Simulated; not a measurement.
The cost of calculations on C3H9AlSi

C3H9AlSi (SMILES [CH3][Al]1[CH2]C[SiH2]1) has 14 atoms, and is taken here as neutral and with spin multiplicity 1. A run at the CCSD(T)/def2-TZVPP level (303 basis functions) took 13 min, on 4 threads of an Arm Neoverse V1.

Neighbour distances include: Al–Si 2.43 Å, Si–C 1.92 Å, Al–C 1.95 to 1.98 Å, C–C 1.55 Å. Single points, run with an electronic-structure code. Each one ran with 4 threads of an Arm Neoverse V1.

Method     Basis                       Energy (hartree)  Correlation energy (hartree)  HOMO–LUMO gap (eV)  Dipole (D)  Wall time  Notes
PBE-D4     def2-TZVPP (303 functions)  −651.24861        –                             3.37                1.55        3.5 s      also forces
r²SCAN-D4  def2-TZVPP (303 functions)  −651.57017        –                             3.82                1.57        7.0 s      also forces
B3LYP-D4   def2-TZVPP (303 functions)  −651.76660        –                             4.80                1.55        7.5 s      also forces
PBE0-D4    def2-TZVPP (303 functions)  −651.32278        –                             5.16                –           4.5 s
ωB97X-V    def2-TZVPP (303 functions)  −651.57907        –                             9.28                –           12 s
B2PLYP     def2-TZVPP (303 functions)  −651.33896        –                             –                   –           8.5 s      13 frozen orbitals
MP2        def2-QZVPP (581 functions)  −650.51989        −0.77144                      –                   –           35 s       13 frozen orbitals
CCSD(T)    def2-TZVPP (303 functions)  −650.54462        −0.81718                      –                   –           13 min     13 frozen orbitals

At the same numerical settings on the same kind of machine, r²SCAN-D4/def2-TZVPP took about 2.0 times as long as PBE-D4/def2-TZVPP, and B3LYP-D4/def2-TZVPP about 2.1 times. No ratio to PBE-D4/def2-TZVPP is drawn for the other higher levels, since the runs differ in settings.

The CCSD(T)/def2-TZVPP run was launched with:
    dft run in.yaml --threads 4 --pin off --events-out ev --progress --plain --max-ram 10444MiB

Each time is the wall time of a single run on a shared host, where other jobs can slow it. The times of the program are those of a development build of December 2026. Unless noted, its times include a search for a lower state from other starts. The results hold for the settings shown, and need not be converged.
